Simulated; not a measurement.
The cost of calculations on AlSiH3O

AlSiH3O has 6 atoms, and is taken here with a charge of +1 and with spin multiplicity 2. A run at the CCSD(T)/def2-TZVPP level (157 basis functions) took 45 s, on 2 threads of an Arm Neoverse V1. Every run below took under a minute.

Neighbour distances include: Al–Si 2.27 Å, Si–O 1.69 Å, Al–O 1.74 Å, Si–H 1.49 Å. Single points, computed with an electronic-structure code. Settings: unrestricted. Hardware for each run: 2 threads of an Arm Neoverse V1.

Method     Basis                       Energy (hartree)  Correlation energy (hartree)  Wall time  Notes
PBE-D4     def2-TZVPP (157 functions)  −608.34812        –                             2.6 s
r²SCAN-D4  def2-TZVPP (157 functions)  −608.62430        –                             7.0 s
B3LYP-D4   def2-TZVPP (157 functions)  −608.76046        –                             3.7 s
PBE0-D4    def2-TZVPP (157 functions)  −608.39345        –                             3.7 s
ωB97M-V    def2-TZVPP (157 functions)  −608.64361        –                             12 s
B2PLYP     def2-TZVPP (157 functions)  −608.42642        –                             8.0 s      11 frozen orbitals
MP2        def2-QZVPP (287 functions)  −607.70400        −0.43180                      20 s       11 frozen orbitals
CCSD(T)    def2-TZVPP (157 functions)  −607.69524        −0.44325                      45 s       11 frozen orbitals

No ratio to PBE-D4/def2-TZVPP is drawn for the higher levels, because of different settings or searches for a lower state.

The CCSD(T)/def2-TZVPP run was launched with:
    dft run in.yaml --threads 2 --pin off --events-out ev --progress --plain --max-ram 4352MiB

Each time is the wall time of a single run on a host shared with other jobs, which makes it rough. The program was a development build of December 2026, and later builds may differ in speed. Unless noted, its times include a search for a lower state from other starts. Results belong to these settings; their convergence is not shown here.
